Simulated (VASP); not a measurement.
# Ge2SiN: results and run times by method

The system is a crystal of composition Ge2SiN. A run at the PBE0 level (4 atoms, 4×4×3 k mesh) took 38 min in VASP, with 1 MPI rank on an Intel Xeon.

Cell: 4 atoms, space group Pmm2, edges of 3.281, 3.248 and 4.656 Å, angles of 90°, 12.40 Å³ per atom. Single points with forces and stress, computed with VASP 6.6.1. Settings: no spin polarisation. Each run used 1 MPI rank on an Intel Xeon.

| Method | Basis | k mesh | Gap (eV) | Pressure (GPa) | Largest force (eV/Å) | Wall time |
| --- | --- | --- | --- | --- | --- | --- |
| PBE | PAW (Ge_d, N, Si), 600 eV | 10×10×7 | none | 74.4 | 10.773 | 2.0 min |
| PBE0 | PAW (Ge_d, N, Si), 520 eV | 4×4×3 | none | 69.9 | 10.693 | 38 min |

No cost ratio is given, since the runs differ in settings. The forces show that the atoms are well away from equilibrium. The time of PBE0 includes a first step with PBE, which took 14 s.

Each step of the PBE0 run was launched with `mpirun -np 1 vasp_std > vasp.out`.

Each time is the wall time of a single run on a host shared with other jobs, which makes it rough. The 4×4×3 mesh is coarse, and a denser one would cost more. Results belong to these settings; their convergence is not shown here.
